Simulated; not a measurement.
# How long does CCSD(T) take for CBGe?

CBGe has 3 atoms, and is taken here as neutral and with spin multiplicity 2. A run at the CCSD(T)/def2-QZVPP level (203 basis functions) finished in 7.3 min, on 1 thread of an Arm Neoverse V2. Every run below took under ten minutes.

Neighbour distances: Ge–C 1.76 Å, B–C 1.37 Å. Single points, computed with an electronic-structure code.

| Method | Basis | Energy (hartree) | Correlation energy (hartree) | Dipole (D) | Wall time | Hardware | Notes |
| --- | --- | --- | --- | --- | --- | --- | --- |
| BLYP | cc-pVDZ (55 functions) | −2139.81140 | – | – | 3.1 s | 1 thread, Intel Xeon at 2.5 GHz | unrestricted |
| PBE | cc-pVDZ (55 functions) | −2139.36282 | – | – | 2.6 s | 1 thread, Intel Xeon at 2.5 GHz | unrestricted |
| r²SCAN | cc-pVDZ (55 functions) | −2139.71331 | – | 0.70 | 8.5 s | 1 thread, Intel Xeon at 2.5 GHz | unrestricted; also forces |
| HF | cc-pVDZ (55 functions) | −2137.74127 | – | – | 9.0 s | 1 thread, Intel Xeon at 2.5 GHz | unrestricted |
| B3LYP | cc-pVDZ (55 functions) | −2139.81227 | – | – | 4.5 s | 1 thread, Intel Xeon at 2.5 GHz | unrestricted |
| PBE0 | cc-pVDZ (55 functions) | −2139.41407 | – | 0.90 | 6.5 s | 1 thread, Intel Xeon at 2.5 GHz | unrestricted; also forces |
| ωB97M-V | cc-pVDZ (55 functions) | −2139.62212 | – | 0.98 | 19 s | 1 thread, Intel Xeon at 2.5 GHz | unrestricted; also forces |
| PBE-QIDH | cc-pVDZ (55 functions) | −2138.99532 | – | – | 9.5 s | 1 thread, Intel Xeon at 2.5 GHz | 16 frozen orbitals; unrestricted |
| MP2 | STO-3G (28 functions) | −2113.45265 | −0.13888 | – | 10 s | 1 thread, Intel Xeon at 2.5 GHz | 11 frozen orbitals; unrestricted |
| RPA@PBE | cc-pVDZ (55 functions) | −2138.13109 | −0.42880 | – | 4.4 s | 1 thread, Intel Xeon at 2.5 GHz | 16 frozen orbitals; unrestricted |
| MRCISD+Q(9,9) | cc-pVDZ (55 functions) | −2138.02468 | – | – | 66 s | 1 thread, Intel Xeon at 2.5 GHz | frozen core; restricted open-shell |
| CCSD(T) | cc-pVDZ (55 functions) | −2138.02337 | −0.28959 | – | 42 s | 1 thread, Intel Xeon at 2.5 GHz | 16 frozen orbitals; restricted open-shell; also forces |
| CCSD(T) | def2-TZVPP (110 functions) | −2138.11909 | −0.33804 | – | 11 s | 1 × NVIDIA H100 + 2 threads, AMD EPYC 7R13 (Zen 3) | 16 frozen orbitals; restricted open-shell |
| CCSD(T) | def2-QZVPP (203 functions) | −2138.17926 | −0.35439 | – | 7.3 min | 1 thread, Arm Neoverse V2 | 16 frozen orbitals; restricted open-shell |
| CCSDT(Q) | cc-pVDZ (55 functions) | −2138.02705 | −0.28578 | – | 2.0 min | 1 thread, Intel Xeon at 2.5 GHz | 16 frozen orbitals; unrestricted |

No ratio to PBE/cc-pVDZ is drawn for the higher levels, because of different hardware or settings or searches for a lower state. ⟨S²⟩ of the unrestricted determinant reaches 1.31, against 0.75 for a pure spin state. The T1 diagnostic reaches 0.065, so coupled cluster is less dependable here than usual.

The CCSD(T)/def2-QZVPP run was launched with `dft run in.yaml --threads 1 --pin off --events-out ev --progress --plain --max-ram 2393MiB`.

Times are wall-clock times, each measured once on a shared host, where other jobs can slow it. Other jobs may have used the GPU too. The times of the program are those of a development build of December 2026. Unless noted, its times include a search for a lower state from other starts. Results belong to these settings; their convergence is not shown here.
